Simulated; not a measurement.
# AuC18 at 2 levels of theory: results, times and hardware

The system is a slab of composition AuC18. A relaxation of the atoms at the r²SCAN level (19 atoms, 2×2×1 k mesh) needed 69 s, on 4 threads of an AMD EPYC 9R14 (Zen 4).

Starting cell: 19 atoms, edges of 7.398, 7.398 and 11.000 Å, angles of 90°, 90° and 120°. Relaxation of the atoms, computed with an electronic-structure code. Further output: fields on a grid. Settings: plane waves to 420 eV with PAW; a 2×2×1 k mesh; spin-polarised. PBE took 72 s on 2 threads of an Intel Xeon Platinum 8259CL (Cascade Lake). Result: gap 0.22 eV, net moment 1.00 μB.

Another structure of this composition, at the start: 19 atoms, edges of 7.398, 7.398 and 13.000 Å, angles of 90°, 90° and 120°. Relaxation of the atoms, computed with an electronic-structure code. Settings: plane waves to 500 eV with PAW; a 2×2×1 k mesh; spin-polarised. r²SCAN took 69 s on 4 threads of an AMD EPYC 9R14 (Zen 4). Result: gap 0.75 eV, net moment 1.00 μB.

The r²SCAN run was launched with `dft run input.yaml --threads 4 --pin off --max-ram 10240MiB --backend cpu --events-out ev --progress --plain --runs-dir out`.

Times are wall-clock times, each measured once on a host shared with other jobs, which makes it rough. The program was a development build of December 2026, and later builds may differ in speed. Gaps lie between the cell's highest filled and lowest empty level on the k mesh. Results belong to these settings; their convergence is not shown here.
